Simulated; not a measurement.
# BSbHO: results and run times by method

BSbHO (SMILES [O-][B]=[SbH]) has 4 atoms, and is taken here with a charge of −1 and with spin multiplicity 1. A run at the r²SCAN-D4/def2-SVPD level (83 basis functions) finished in 1.9 s, on 1 thread of an Arm Neoverse V2.

Neighbour distances: B–Sb 2.07 Å, B–O 1.18 Å, Sb–H 1.51 Å. Single points, computed with an electronic-structure code. Hardware for each run: 1 thread of an Arm Neoverse V2.
- r²SCAN-D4 (def2-SVPD, 83 functions; no search from other starts; core potential): 1.9 s; energy −340.88712 hartree
- HF (STO-3G, 38 functions): 0.26 s; energy −6349.96998 hartree

No cost ratio is given, since the runs differ in settings.

The r²SCAN-D4/def2-SVPD run was launched with `dft run input.yaml --threads 1 --pin off --max-ram 2610MiB --events-out events.jsonl --progress --plain --runs-dir runs`.

Each time is the wall time of a single run on a host shared with other jobs, which makes it rough. The times of the program are those of a development build of December 2026. Unless noted, its times include a search for a lower state from other starts. The results hold for the settings shown, and need not be converged.
